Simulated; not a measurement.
# The cost of calculations on K2BaCuN6O12

The system is a periodic cell of composition K2BaCuN6O12. A run at the r²SCAN level (22 atoms, 4×4×4 k mesh) finished in 88 s, on 4 threads of an Arm Neoverse V1. Every run below took under five minutes.

Cell: 22 atoms, space group Fmmm, edges of 7.761, 7.747 and 7.571 Å, angles of 60.9°, 60.7° and 58.4°, 14.61 Å³ per atom. Single points with forces, stress, populations and field gradients, run with an electronic-structure code. Settings: a 4×4×4 k mesh; spin-polarised. Hardware for each run: 4 threads of an Arm Neoverse V1.
- PBE+U (plane waves to 420 eV with PAW; U = 4 eV on Cu; also fields on a grid): 63 s; gap 0.62 eV, pressure 1.6 GPa, largest force 0.192 eV/Å, net moment 1.00 μB
- r²SCAN (plane waves to 500 eV with PAW): 88 s; gap 0.61 eV, pressure −1.9 GPa, largest force 0.574 eV/Å, net moment 1.00 μB

No cost ratio is given, since the runs differ in settings.

The r²SCAN run was launched with `dft run input.yaml --threads 4 --pin off --max-ram 8192MiB --backend cpu --events-out ev --progress --plain --runs-dir out`.

Times are wall-clock times, each measured once on a host shared with other jobs, which makes it rough. The program was a development build of December 2026, and later builds may differ in speed. With spin, its times can include a search for a lower state. Gaps are read on the k mesh, which can miss the band edges. Results belong to these settings; their convergence is not shown here.
